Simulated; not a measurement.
# What r²SCAN and PBE0 cost for C5H11BSi

C5H11BSi (SMILES [SiH3]CC1=CBCC1) has 18 atoms, and is taken here as neutral and with spin multiplicity 3, which need not be its ground state. A run at the PBE0/def2-SVPD level (232 basis functions) took 10 s, on 4 threads of an Arm Neoverse V1. Every run below took under a minute.

Neighbour distances include: Si–C 1.91 Å, C–C 1.37 to 1.54 Å, B–C 1.53 to 1.58 Å, Si–H 1.49 Å. Single point, computed with an electronic-structure code. Settings: def2-SVPD (232 functions); unrestricted. PBE0 took 10 s on 4 threads of an Arm Neoverse V1. Result: energy −510.71091 hartree.

Another geometry was used too. Neighbour distances include: Si–C 1.91 Å, C–C 1.35 to 1.54 Å, B–C 1.52 to 1.58 Å, Si–H 1.46 Å. Single point, computed with an electronic-structure code. Settings: def2-SVP (157 functions); unrestricted; no search from other starts. r²SCAN-D4 took 5.1 s on 4 threads of an Arm Neoverse V1. Result: energy −510.92700 hartree.

The PBE0/def2-SVPD run was launched with `dft run input.yaml --threads 4 --pin off --max-ram 7830MiB --events-out events.jsonl --progress --plain --runs-dir runs`.

Times are wall-clock times, each measured once on a shared host, where other jobs can slow it. The times of the program are those of a development build of December 2026. Unless noted, its times include a search for a lower state from other starts. Results belong to these settings; their convergence is not shown here.
